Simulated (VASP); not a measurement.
# How long does r²SCAN take for Rh?

The system is a crystal of composition Rh. A run at the r²SCAN level (4 atoms, 6×6×4 k mesh) needed 3.1 min in VASP, with 1 MPI rank on an Intel Xeon Platinum 8559C (Emerald Rapids). Every run below took under five minutes.

Cell: 4 atoms, space group Cmce, edges of 5.018, 5.018 and 3.993 Å, angles of 90°, 90° and 145°, 14.41 Å³ per atom. Single points with forces and stress, computed with VASP 6.6.1. Settings: a 6×6×4 k mesh; no spin polarisation.

| Method | Basis | Gap (eV) | Pressure (GPa) | Largest force (eV/Å) | Wall time | Hardware | Notes |
| --- | --- | --- | --- | --- | --- | --- | --- |
| PBE | PAW (Rh_pv), 520 eV | none | 160.4 | 19.175 | 93 s | 1 MPI rank, Intel Xeon Platinum 8259CL (Cascade Lake) | also fields on a grid |
| PBEsol | PAW (Rh_pv), 500 eV | none | 149.8 | 18.546 | 72 s | 1 MPI rank, Intel Xeon |  |
| r²SCAN | PAW (Rh_pv), 520 eV | none | 158.8 | 19.030 | 3.1 min | 1 MPI rank, Intel Xeon Platinum 8559C (Emerald Rapids) |  |

No ratio to PBE is drawn for r²SCAN, since the runs differ in hardware and settings. The forces show that the atoms are well away from equilibrium. The time of r²SCAN includes a first step with PBE, which took 33 s.

Each step of the r²SCAN run was launched with `mpirun -np 1 vasp_std > vasp.out`.

Times are wall-clock times, each measured once on a host shared with other jobs, which makes it rough. Results belong to these settings; their convergence is not shown here.
